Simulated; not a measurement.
The cost of calculations on CH6GeISi

CH6GeISi (SMILES [CH3][GeH+][SiH2]I) has 10 atoms, and is taken here with a charge of +1 and with spin multiplicity 1. A run at the r²SCAN-D4/def2-SVP level (120 basis functions) took 2.7 s, on 2 threads of an Intel Xeon at 2.7 GHz. Every run below took under ten seconds.

Neighbour distances include: Si–I 2.44 Å, Ge–Si 2.51 Å, Ge–C 1.98 Å, Ge–H 1.56 Å. Single points, computed with an electronic-structure code. Hardware for each run: 2 threads of an Intel Xeon at 2.7 GHz.

Method     Basis                     Energy (hartree)  Wall time  Notes
r²SCAN-D4  def2-SVP (120 functions)  −2705.32620       2.7 s      no search from other starts; core potential
HF         STO-3G (65 functions)     −9228.81621       1.2 s

No ratio is drawn from the two times, since the runs differ in settings.

The r²SCAN-D4/def2-SVP run was launched with:
    dft run input.yaml --threads 2 --pin off --max-ram 4350MiB --events-out events.jsonl --progress --plain --runs-dir runs

Times are wall-clock times, each measured once on a host shared with other jobs, which makes it rough. The times of the program are those of a development build of December 2026. Unless noted, its times include a search for a lower state from other starts. Results belong to these settings; their convergence is not shown here.
